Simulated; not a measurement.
# What PBE and r²SCAN cost for Ti4CN3

The system is a crystal of composition Ti4CN3. A run at the r²SCAN level (8 atoms, 9×9×10 k mesh) took 2.8 min, on 2 threads of an Intel Xeon at 2.5 GHz (Skylake/Cascade Lake).

Cell: 8 atoms, space group R-3m, edges of 3.013, 3.013 and 10.009 Å, angles of 81.3°, 81.3° and 60°, 9.69 Å³ per atom. Single points with forces, stress, Bader charges and fields on a grid, computed with an electronic-structure code. Settings: plane waves to 500 eV with PAW; a 9×9×10 k mesh; no spin polarisation. Each one ran with 2 threads of an Intel Xeon at 2.5 GHz (Skylake/Cascade Lake).

| Method | Gap (eV) | Pressure (GPa) | Largest force (eV/Å) | Wall time |
| --- | --- | --- | --- | --- |
| PBE | none | 1.1 | 0.065 | 2.2 min |
| r²SCAN | none | −1.4 | 0.031 | 2.8 min |

No cost ratio is given, since the runs differ in settings.

The r²SCAN run was launched with `dft run input.yaml --threads 2 --pin off --max-ram 4096MiB --backend cpu --events-out ev --progress --plain --runs-dir out`.

Times are wall-clock times, each measured once on a shared host, where other jobs can slow it. The program was a development build of December 2026, and later builds may differ in speed. The results hold for the settings shown, and need not be converged.
